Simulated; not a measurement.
What LDA and CCSD(T) cost for CH6Cl2GaP

CH6Cl2GaP (SMILES [CH3][Ga-]([PH3+])([Cl])[Cl]) has 11 atoms, and is taken here as neutral and with spin multiplicity 1. A run at the CCSD(T)/def2-TZVPP level (289 basis functions) finished in 7.6 min, on 4 threads of an Arm Neoverse V1.

Neighbour distances include: Ga–Cl 2.18 Å, Ga–P 2.53 Å, Ga–C 1.95 Å, P–H 1.41 Å. Single points, computed with an electronic-structure code. Hardware for each run: 4 threads of an Arm Neoverse V1.

Method      Basis                       Energy (hartree)  Correlation energy (hartree)  HOMO–LUMO gap (eV)  Dipole (D)  Wall time  Notes
LDA         def2-TZVPP (289 functions)  −3220.82641       –                             5.29                –           2.1 s
BLYP-D4     def2-TZVPP (289 functions)  −3228.54980       –                             5.28                –           3.2 s
B97M-V      def2-TZVPP (289 functions)  −3227.80926       –                             5.80                –           17 s
r²SCAN-D4   def2-TZVPP (289 functions)  −3228.38599       –                             5.85                5.20        8.0 s      also forces
HSE06-D4    def2-TZVPP (289 functions)  −3227.75087       –                             6.69                –           7.0 s
PBE0-D4     def2-TZVPP (289 functions)  −3227.77721       –                             7.46                –           6.5 s
r²SCAN0-D4  def2-TZVPP (289 functions)  −3228.34854       –                             7.82                –           10 s
PBE-QIDH    def2-TZVPP (289 functions)  −3227.17858       –                             –                   –           10 s       25 frozen orbitals
MP2         def2-QZVPP (536 functions)  −3225.87764       −1.26464                      –                   –           41 s       25 frozen orbitals
RPA@PBE     def2-TZVPP (289 functions)  −3226.04691       −1.59251                      –                   –           8.5 s      25 frozen orbitals
CCSD(T)     def2-TZVPP (289 functions)  −3225.59442       −1.05864                      –                   –           7.6 min    25 frozen orbitals

On like hardware and at like settings, PBE-QIDH/def2-TZVPP took about 4.7 times as long as LDA/def2-TZVPP, RPA@PBE/def2-TZVPP about 4.0 times and CCSD(T)/def2-TZVPP about 220 times. No ratio to LDA/def2-TZVPP is drawn for r²SCAN-D4/def2-TZVPP or MP2/def2-QZVPP, since the runs differ in settings.

The CCSD(T)/def2-TZVPP run was launched with:
    dft run in.yaml --threads 4 --pin off --events-out ev --progress --plain --max-ram 11315MiB

Each time is the wall time of a single run on a host shared with other jobs, which makes it rough. The program was a development build of December 2026, and later builds may differ in speed. Unless noted, its times include a search for a lower state from other starts. Results belong to these settings; their convergence is not shown here.
